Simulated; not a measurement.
# The cost of calculations on C2H9BrGeSi

C2H9BrGeSi (SMILES C[CH]([SiH3])[GeH2][Br]) has 14 atoms, and is taken here as neutral and with spin multiplicity 1. A run at the CCSD(T)/def2-SVP level (155 basis functions) needed 49 s, on 4 threads of an Arm Neoverse V1. Every run below took under a minute.

Neighbour distances include: Ge–Br 2.34 Å, Ge–C 1.97 Å, Si–C 1.90 Å, C–C 1.54 Å. Single points, run with an electronic-structure code. Each one ran with 4 threads of an Arm Neoverse V1.

| Method | Basis | Energy (hartree) | Correlation energy (hartree) | Wall time | Notes |
| --- | --- | --- | --- | --- | --- |
| MP2 | def2-TZVPP (326 functions) | −5018.79494 | −1.01872 | 12 s | 25 frozen orbitals |
| CCSD(T) | def2-SVP (155 functions) | −5017.94347 | −0.93610 | 49 s | 25 frozen orbitals |

No ratio is drawn from the two times, since the runs differ in settings.

Another geometry was used too. Neighbour distances include: Ge–Br 2.28 Å, Ge–C 1.99 Å, Si–C 1.91 Å, C–C 1.53 Å. Single point, run with an electronic-structure code. Settings: def2-SVP (155 functions); no search from other starts. r²SCAN-D4 took 2.7 s on 4 threads of an Arm Neoverse V1. Result: energy −5021.50335 hartree.

The CCSD(T)/def2-SVP run was launched with `dft run input.yaml --threads 4 --pin off --max-ram 7830MiB --events-out events.jsonl --progress --plain --runs-dir runs`.

Each time is the wall time of a single run on a host shared with other jobs, which makes it rough. The times of the program are those of a development build of December 2026. Unless noted, its times include a search for a lower state from other starts. Results belong to these settings; their convergence is not shown here.
